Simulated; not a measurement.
# How long does PBE0 take for BHCl2F?

BHCl2F has 5 atoms, and is taken here as neutral and with spin multiplicity 2. A geometry optimisation at the PBE0/def2-SVP level (69 basis functions) took 8.7 s, on 2 threads of an Arm Neoverse V1. Every run below took under a minute.

Neighbour distances at the start: B–Cl 1.74 Å, F–H 0.92 Å. No bond of normal length joins BCl2 and HF, which come within 2.54 Å. Geometry optimisation, run with an electronic-structure code. Settings: def2-SVP (69 functions); unrestricted. PBE0 took 8.7 s on 2 threads of an Arm Neoverse V1. Result: energy −1044.86855 hartree, dipole 1.77 D.

Neighbour distances at the start: B–Cl 1.74 Å, F–H 0.93 Å. No bond of normal length joins BCl2 and HF, which come within 2.54 Å. Geometry optimisation, computed with an electronic-structure code. Settings: def2-SVP (69 functions); unrestricted. r²SCAN-D4 took 17 s on 2 threads of an Arm Neoverse V1. Result: energy −1045.18721 hartree, dipole 1.86 D.

The PBE0 run was launched with `dft run input.yaml --threads 2 --pin off --max-ram 3072MiB --backend cpu --events-out ev --progress --plain --runs-dir out`.

Each time is the wall time of a single run on a host shared with other jobs, which makes it rough. The times of the program are those of a development build of December 2026. Unless noted, its times include a search for a lower state from other starts. Results belong to these settings; their convergence is not shown here.
